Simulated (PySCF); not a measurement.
# What HF and CAM-B3LYP cost for SmH4O2

SmH4O2 has 7 atoms, and is taken here with a charge of +2 and with spin multiplicity 1. A run at the CAM-B3LYP level (79 basis functions) needed 3.3 s in PySCF, on 2 threads of an Arm Neoverse V2, building on an earlier run. Every run below took under ten seconds.

Neighbour distances: Sm–O 2.50 Å, O–H 0.97 Å. Single points with forces, run with PySCF 2.14.0. Settings: Sm lcecp-0-SVP with ECP52, O def2-SVP, H def2-SVP (79 functions); density fitting; 6 f electrons in the core, outside the multiplicity; started from an earlier run. Hardware for each run: 2 threads of an Arm Neoverse V2.
- HF: 1.2 s; energy −179.98338 hartree, HOMO–LUMO gap 15.86 eV
- CAM-B3LYP: 3.3 s; energy −181.00558 hartree, HOMO–LUMO gap 10.78 eV

No ratio is drawn from the two times, because of a start from an earlier run.

The CAM-B3LYP run was launched with `OMP_NUM_THREADS=2 python run.py`.

Each time is the wall time of a single run on a shared host, where other jobs can slow it. Results belong to these settings; their convergence is not shown here.
